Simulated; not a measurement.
# The cost of calculations on AlN2H6

AlN2H6 (SMILES [NH2][AlH][NH3+]) has 9 atoms, and is taken here with a charge of +1 and with spin multiplicity 1. A run at the CCSD(T)/def2-TZVPP level (188 basis functions) finished in 61 s, on 4 threads of an Intel Xeon 6975P-C (Granite Rapids). Every run below took under five minutes.

Neighbour distances: Al–N 1.75 to 2.02 Å, Al–H 1.50 Å, N–H 1.00 to 1.04 Å. The geometry need not be a minimum. Single points with forces, computed with an electronic-structure code. Settings: def2-TZVPP (188 functions). Each one ran with 4 threads of an Intel Xeon 6975P-C (Granite Rapids).
- PBE-D4: 0.65 s; energy −355.14577 hartree
- r²SCAN-D4: 1.1 s; energy −355.33234 hartree
- B3LYP-D4: 0.95 s; energy −355.45907 hartree
- PBE0-D4: 1.0 s; energy −355.17870 hartree, HOMO–LUMO gap 6.88 eV
- ωB97M-V: 2.4 s; energy −355.35262 hartree
- CCSD(T) (7 frozen orbitals): 61 s; energy −354.77436 hartree, correlation energy −0.55827 hartree

With matching settings and hardware, ωB97M-V took about 2.1 times as long as r²SCAN-D4, and CCSD(T) about 55 times. No ratio to r²SCAN-D4 is drawn for B3LYP-D4, because of a very short run.

The CCSD(T) run was launched with `dft run in.yaml --threads 4 --pin off --events-out ev --progress --plain --max-ram 5222MiB`.

Each time is the wall time of a single run on a host shared with other jobs, which makes it rough. The program was a development build of December 2026, and later builds may differ in speed. Unless noted, its times include a search for a lower state from other starts. Results belong to these settings; their convergence is not shown here.
